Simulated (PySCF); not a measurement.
# C5H15PSi: results and run times by method

C5H15PSi (SMILES CC[SiH](P)C(C)C) has 22 atoms, and is taken here as neutral and with spin multiplicity 1. An NMR calculation at the PBE0/pcSseg-1 level (208 basis functions) took 35 s in PySCF, on 1 thread of an Arm Neoverse V2. Every run below took under a minute.

Neighbour distances include: Si–P 2.25 Å, Si–C 1.91 to 1.92 Å, C–C 1.52 to 1.53 Å, P–H 1.38 Å. NMR calculation, computed with PySCF 2.14.0 (with in-house routines). Settings: pcSseg-1 (208 functions); density fitting; continuum solvent, dichloromethane. PBE0 took 35 s on 1 thread of an Arm Neoverse V2. Result: mean C shielding 171.5 ppm, mean H shielding 30.44 ppm, HOMO–LUMO gap 8.09 eV.

Another geometry was used too. Neighbour distances include: Si–P 2.22 Å, Si–C 1.93 to 1.94 Å, C–C 1.55 Å, P–H 1.40 Å. Single point, computed with PySCF 2.14.0 (with in-house routines). Settings: pcseg-1 (181 functions); density fitting. ωB97X took 16 s on 1 thread of an Arm Neoverse V2. Result: energy −830.29519 hartree, HOMO–LUMO gap 12.23 eV, dipole 0.85 D.

Each time is the wall time of a single run on a host shared with other jobs, which makes it rough. Results belong to these settings; their convergence is not shown here.
